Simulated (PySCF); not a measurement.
# What KT3 and B3LYP cost for C9H5F3

C9H5F3 (SMILES C#CC1=CC=C(C(F)(F)F)C1=C) has 17 atoms, and is taken here as neutral and with spin multiplicity 1. A run at the B3LYP/def2-SVP level (193 basis functions) took 17 s in PySCF, on 1 thread of an Arm Neoverse V1. Every run below took under a minute.

Neighbour distances: C–F 1.34 to 1.35 Å, C–C 1.20 to 1.48 Å, C–H 1.05 to 1.08 Å. Single point, computed with PySCF 2.14.0 (with in-house routines). Settings: def2-SVP (193 functions); density fitting; continuum solvent, chloroform. B3LYP took 17 s on 1 thread of an Arm Neoverse V1. Result: energy −644.91364 hartree, HOMO–LUMO gap 3.59 eV, dipole 2.44 D.

The geometry is the same as above. NMR calculation, run with PySCF 2.14.0 (with in-house routines). Settings: pcSseg-1 (229 functions); density fitting; continuum solvent, chloroform. KT3 took 32 s on 1 thread of an Arm Neoverse V1. Result: mean C shielding 67.0 ppm, mean H shielding 25.49 ppm, HOMO–LUMO gap 2.22 eV.

Each time is the wall time of a single run on a shared host, where other jobs can slow it. The results hold for the settings shown, and need not be converged.
